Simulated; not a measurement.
# The cost of calculations on In32P31

The system is a supercell of composition In32P31 with a charge of +2 per cell. A run at the HSE06 level (63 atoms, 1×1×1 shifted k mesh) finished in 52 s, on one NVIDIA GB200 GPU and 8 threads of an Arm Neoverse V2. Every run below took under a minute.

Cell: 63 atoms, edges of 11.756 Å, angles of 90°, 25.79 Å³ per atom. Single point with forces, populations and analysis of states, computed with an electronic-structure code. Settings: plane waves to 420 eV with PAW; a 1×1×1 shifted k mesh; spin-polarised; symmetry off. HSE06 took 52 s on one NVIDIA GB200 GPU and 8 threads of an Arm Neoverse V2. Result: largest force 0.061 eV/Å.

At one k point in this cell, the results of HSE06 may be off.

Starting cell: 63 atoms, edges of 11.756 Å, angles of 90°, 25.79 Å³ per atom. Its atoms' positions may differ from those above. Relaxation of the atoms, run with an electronic-structure code. Further output: populations. Settings: plane waves to 420 eV with PAW; a 1×1×1 shifted k mesh; spin-polarised; symmetry off. PBEsol took 7.1 s on one NVIDIA GB200 GPU and 8 threads of an Arm Neoverse V2. Result: gap 0.36 eV, net moment 1.00 μB.

The HSE06 run was launched with `dft run in.yaml --threads 8 --pin off --max-ram 118750MiB --runs-dir r --events-out ev --progress --plain --backend cuda --devices 0, --max-vram 170GiB`.

Times are wall-clock times, each measured once on a host shared with other jobs, which makes it rough. Other jobs may have used the GPU too. The program was a development build of December 2026, and later builds may differ in speed. With spin, its times can include a search for a lower state. Gaps lie between the cell's highest filled and lowest empty level on the k mesh. The results hold for the settings shown, and need not be converged.
